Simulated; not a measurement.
The cost of calculations on ZnGeSiH3

ZnGeSiH3 (SMILES [ZnH][SiH]=[GeH]) has 6 atoms, and is taken here as neutral and with spin multiplicity 2. A run at the r²SCAN-D4/def2-SVP level (96 basis functions) finished in 6.9 s, on 2 threads of an AMD EPYC 7R43 (Zen 3). Every run below took under a minute.

Neighbour distances include: Ge–Si 2.33 Å, Zn–Si 2.38 Å, Ge–H 1.61 Å, Zn–H 1.59 Å. Single points, run with an electronic-structure code. Settings: unrestricted. Each run used 2 threads of an AMD EPYC 7R43 (Zen 3).

Method     Basis                    Energy (hartree)  Wall time  Notes
r²SCAN-D4  def2-SVP (96 functions)  −4146.95918       6.9 s      no search from other starts
HF         STO-3G (48 functions)    −4096.44197       56 s

No cost ratio is given, since the runs differ in settings. ⟨S²⟩ of the unrestricted determinant reaches 2.73, against 0.75 for a pure spin state.

The r²SCAN-D4/def2-SVP run was launched with:
    dft run input.yaml --threads 2 --pin off --max-ram 4350MiB --events-out events.jsonl --progress --plain --runs-dir runs

Times are wall-clock times, each measured once on a host shared with other jobs, which makes it rough. The times of the program are those of a development build of December 2026. Unless noted, its times include a search for a lower state from other starts. Results belong to these settings; their convergence is not shown here.
